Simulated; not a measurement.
# Timings for C6H5FS: r²SCAN, CCSD(T) and more

C6H5FS (SMILES Fc1cccc(S)c1) has 13 atoms, and is taken here as neutral and with spin multiplicity 1. A run at the CCSD(T)/def2-SVP level (141 basis functions) finished in 61 s, on 2 threads of an Arm Neoverse V2.

Neighbour distances include: C–S 1.78 Å, C–F 1.34 Å, C–C 1.39 to 1.41 Å, S–H 1.35 Å. Single points, computed with an electronic-structure code. Each run used 2 threads of an Arm Neoverse V2.
- MP2 (def2-TZVPP, 329 functions; 12 frozen orbitals): 21 s; energy −728.57978 hartree, correlation energy −1.36156 hartree
- CCSD(T) (def2-SVP, 141 functions; 12 frozen orbitals): 61 s; energy −727.88380 hartree, correlation energy −1.18012 hartree

No cost ratio is given, since the runs differ in settings.

Another geometry was used too. Neighbour distances include: C–S 1.76 Å, C–F 1.35 Å, C–C 1.38 to 1.39 Å, S–H 1.33 Å. Single point, run with an electronic-structure code. Settings: def2-SVP (141 functions); no search from other starts. r²SCAN-D4 took 4.5 s on 2 threads of an Arm Neoverse V2. Result: energy −729.10602 hartree, HOMO–LUMO gap 4.46 eV.

The CCSD(T)/def2-SVP run was launched with `dft run input.yaml --threads 2 --pin off --max-ram 5220MiB --events-out events.jsonl --progress --plain --runs-dir runs`.

Times are wall-clock times, each measured once on a shared host, where other jobs can slow it. The times of the program are those of a development build of December 2026. Unless noted, its times include a search for a lower state from other starts. Results belong to these settings; their convergence is not shown here.
